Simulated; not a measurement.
# CH6AsMg: results and run times by method

CH6AsMg has 9 atoms, and is taken here with a charge of +1 and with spin multiplicity 1. A run at the r²SCAN-D4/def2-SVP level (94 basis functions) needed 1.7 s, on 2 threads of an Arm Neoverse V2.

Neighbour distances include: Mg–As 2.97 Å, C–As 2.00 Å, Mg–C 2.70 Å, As–H 1.51 to 1.66 Å. Single points, run with an electronic-structure code. Hardware for each run: 2 threads of an Arm Neoverse V2.
- r²SCAN-D4 (def2-SVP, 94 functions; no search from other starts): 1.7 s; energy −2476.93945 hartree
- HF (STO-3G, 38 functions): 0.14 s; energy −2447.13186 hartree

No cost ratio is given, since the runs differ in settings.

The r²SCAN-D4/def2-SVP run was launched with `dft run input.yaml --threads 2 --pin off --max-ram 4350MiB --events-out events.jsonl --progress --plain --runs-dir runs`.

Times are wall-clock times, each measured once on a shared host, where other jobs can slow it. The program was a development build of December 2026, and later builds may differ in speed. Unless noted, its times include a search for a lower state from other starts. Results belong to these settings; their convergence is not shown here.
